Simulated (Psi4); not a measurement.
# What HF and MP3 cost for SiHSBr

SiHSBr has 4 atoms, and is taken here with a charge of −1 and with spin multiplicity 2. A run at the MP3/def2-SVPD level (100 basis functions) needed 17 s in Psi4, on 1 thread of an AMD EPYC 9R45 (Zen 5). Every run below took under a minute.

Neighbour distances: Si–Br 2.26 Å, Si–S 2.13 Å, S–H 1.35 Å. Single points, computed with Psi4 1.11. Settings: unrestricted. Each one ran with 1 thread of an AMD EPYC 9R45 (Zen 5).

| Method | Basis | Energy (hartree) | Correlation energy (hartree) | Wall time | Notes |
| --- | --- | --- | --- | --- | --- |
| HF | 3-21G (50 functions) | −3243.64151 | – | 2.4 s | also forces |
| HSE06 | def2-SVPD (100 functions) | −3261.45993 | – | 40 s | also forces |
| TPSSh | def2-SVPD (100 functions) | −3261.95231 | – | 44 s | also forces |
| DSD-PBEP86 | def2-SVPD (100 functions) | −3260.52202 | – | 17 s | 19 frozen orbitals; density fitting for correlation |
| MP3 | def2-SVPD (100 functions) | −3259.49300 | −0.48846 | 17 s | 19 frozen orbitals |

No ratio to HF/3-21G is drawn for the higher levels, since the runs differ in settings. The highest filled level lies above zero in at least one run, where the extra charge is then held only by the finite basis.

The MP3/def2-SVPD run was launched with `psi4 -n 1 brhssi.inp brhssi.out`.

Each time is the wall time of a single run on a shared host, where other jobs can slow it. Results belong to these settings; their convergence is not shown here.
